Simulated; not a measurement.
# What HF and r²SCAN cost for C4H4Ca

C4H4Ca has 9 atoms, and is taken here as neutral and with spin multiplicity 1. A run at the r²SCAN-D4/def2-SVP level (100 basis functions) needed 4.5 s, on 2 threads of an Intel Xeon at 2.5 GHz (Skylake/Cascade Lake). Every run below took under ten seconds.

Neighbour distances: Ca–C 2.28 to 2.57 Å, C–C 1.43 to 1.72 Å, Ca–H 1.70 Å, C–H 1.09 to 1.10 Å. Single points, run with an electronic-structure code. Each run used 2 threads of an Intel Xeon at 2.5 GHz (Skylake/Cascade Lake).

| Method | Basis | Energy (hartree) | HOMO–LUMO gap (eV) | Wall time | Notes |
| --- | --- | --- | --- | --- | --- |
| r²SCAN-D4 | def2-SVP (100 functions) | −831.89751 | 2.66 | 4.5 s | no search from other starts |
| HF | STO-3G (37 functions) | −821.57829 | – | 0.69 s |  |

No cost ratio is given, since the runs differ in settings.

The r²SCAN-D4/def2-SVP run was launched with `dft run input.yaml --threads 2 --pin off --max-ram 4350MiB --events-out events.jsonl --progress --plain --runs-dir runs`.

Each time is the wall time of a single run on a shared host, where other jobs can slow it. The program was a development build of December 2026, and later builds may differ in speed. Unless noted, its times include a search for a lower state from other starts. The results hold for the settings shown, and need not be converged.
